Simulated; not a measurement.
# AlSiNH4F: results and run times by method

AlSiNH4F has 8 atoms, and is taken here as neutral and with spin multiplicity 2. A run at the r²SCAN-D4/def2-SVP level (84 basis functions) took 4.2 s, on 2 threads of an AMD EPYC 7R43 (Zen 3).

Neighbour distances include: Si–F 1.61 Å, Si–N 1.61 Å, Al–N 1.81 Å, Si–H 1.44 Å. No bond of normal length joins AlSiNH2F, H and H, which come within 0.92 Å. Single points, run with an electronic-structure code. Settings: unrestricted. Hardware for each run: 2 threads of an AMD EPYC 7R43 (Zen 3).

| Method | Basis | Energy (hartree) | Wall time | Notes |
| --- | --- | --- | --- | --- |
| r²SCAN-D4 | def2-SVP (84 functions) | −688.46667 | 4.2 s | no search from other starts |
| HF | STO-3G (32 functions) | −678.53052 | 1.2 s |  |

No cost ratio is given, since the runs differ in settings. ⟨S²⟩ of the unrestricted determinant reaches 1.25, against 0.75 for a pure spin state.

The r²SCAN-D4/def2-SVP run was launched with `dft run input.yaml --threads 2 --pin off --max-ram 4350MiB --events-out events.jsonl --progress --plain --runs-dir runs`.

Each time is the wall time of a single run on a shared host, where other jobs can slow it. The program was a development build of December 2026, and later builds may differ in speed. Unless noted, its times include a search for a lower state from other starts. Results belong to these settings; their convergence is not shown here.
